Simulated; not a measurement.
# What r²SCAN and PBE0 cost for C3H10O2Si

C3H10O2Si (SMILES CO[Si](C)(C)O) has 16 atoms, and is taken here as neutral and with spin multiplicity 3, which need not be its ground state. A run at the PBE0/def2-SVPD level (210 basis functions) needed 62 s, on 2 threads of an Arm Neoverse V1. Every run below took under five minutes.

Neighbour distances include: Si–O 1.67 Å, Si–C 1.86 Å, C–O 1.41 Å, O–H 0.96 Å. Single point, computed with an electronic-structure code. Settings: def2-SVPD (210 functions); unrestricted. PBE0 took 62 s on 2 threads of an Arm Neoverse V1. Result: energy −559.42271 hartree.

Another geometry was used too. Neighbour distances include: Si–O 1.64 Å, Si–C 1.89 to 1.90 Å, C–O 1.40 Å, O–H 0.95 Å. Single point, computed with an electronic-structure code. Settings: def2-SVP (138 functions); unrestricted; no search from other starts. r²SCAN-D4 took 8.7 s on 2 threads of an Arm Neoverse V1. Result: energy −559.62876 hartree.

The PBE0/def2-SVPD run was launched with `dft run input.yaml --threads 2 --pin off --max-ram 5220MiB --events-out events.jsonl --progress --plain --runs-dir runs`.

Each time is the wall time of a single run on a shared host, where other jobs can slow it. The times of the program are those of a development build of December 2026. Unless noted, its times include a search for a lower state from other starts. The results hold for the settings shown, and need not be converged.
